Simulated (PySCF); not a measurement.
C7H12BF2O: results and run times by method

C7H12BF2O (SMILES O[B-](F)(F)C1CCC2(CC2)C1) has 23 atoms, and is taken here with a charge of −1 and with spin multiplicity 1. A run at the LC-ωPBE/ma-def2-SVP level (258 basis functions) took 67 s in PySCF, on 1 thread of an Arm Neoverse V1. Every run below took under five minutes.

Neighbour distances include: B–F 1.45 Å, B–O 1.45 Å, C–C 1.50 to 1.53 Å, B–C 1.63 Å. Single points, run with PySCF 2.14.0 (with in-house routines). Settings: density fitting. Hardware for each run: 1 thread of an Arm Neoverse V1.

Method        Basis                        Energy (hartree)  HOMO–LUMO gap (eV)  Wall time
B97-2         6-31G* (178 functions)       −573.69916        8.20                14 s
LC-ωPBE       ma-def2-SVP (258 functions)  −573.20958        9.67                67 s
ωB97X-D3(BJ)  ma-def2-SVP (258 functions)  −573.74156        9.38                31 s

No ratio to B97-2/6-31G* is drawn for LC-ωPBE/ma-def2-SVP or ωB97X-D3(BJ)/ma-def2-SVP, since the runs differ in settings.

Each time is the wall time of a single run on a host shared with other jobs, which makes it rough. The results hold for the settings shown, and need not be converged.
